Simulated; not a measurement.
Be3S2 at 11 levels of theory: results, times and hardware

Be3S2 has 5 atoms, and is taken here as neutral and with spin multiplicity 5, which need not be its ground state. A run at the CCSD(T)/def2-TZVPP level (141 basis functions) finished in 42 s, on 4 threads of an Arm Neoverse V2, building on an earlier run. Every run below took under a minute.

Neighbour distances: Be–S 1.93 to 2.01 Å, Be–Be 2.35 Å. Single points, computed with an electronic-structure code. Settings: unrestricted; no search from other starts. Each one ran with 4 threads of an Arm Neoverse V2.

Method     Basis                       Energy (hartree)  Correlation energy (hartree)  Wall time  Notes
PBE-D4     def2-TZVP (131 functions)   −840.16284        –                             1.5 s      started from an earlier run
revPBE-D4  def2-TZVP (131 functions)   −840.45479        –                             1.5 s      started from an earlier run
r²SCAN-D4  def2-TZVP (131 functions)   −840.51617        –                             3.6 s      started from an earlier run
HF         STO-3G (33 functions)       −829.71824        –                             0.20 s
B3LYP-D4   def2-TZVP (131 functions)   −840.63767        –                             2.3 s      started from an earlier run
PBE0-D4    def2-TZVP (131 functions)   −840.23467        –                             2.2 s      started from an earlier run
ωB97M-V    def2-TZVP (131 functions)   −840.49122        –                             21 s       started from an earlier run
B2PLYP     def2-TZVP (131 functions)   −840.28162        –                             4.1 s      10 frozen orbitals; started from an earlier run
MP2        def2-TZVP (131 functions)   −839.44546        −0.46675                      1.2 s      10 frozen orbitals; started from an earlier run
RPA@PBE    def2-TZVP (131 functions)   −839.83761        −0.92196                      2.2 s      10 frozen orbitals; started from an earlier run
CCSD(T)    def2-TZVPP (141 functions)  −839.52923        −0.55045                      42 s       10 frozen orbitals; started from an earlier run

No ratio to PBE-D4/def2-TZVP is drawn for the higher levels, because of different settings or a start from an earlier run.

The CCSD(T)/def2-TZVPP run was launched with:
    dft run in.yaml --threads 4 --pin off --events-out ev --progress --plain --max-ram 3916MiB

Each time is the wall time of a single run on a shared host, where other jobs can slow it. The times of the program are those of a development build of December 2026. Results belong to these settings; their convergence is not shown here.
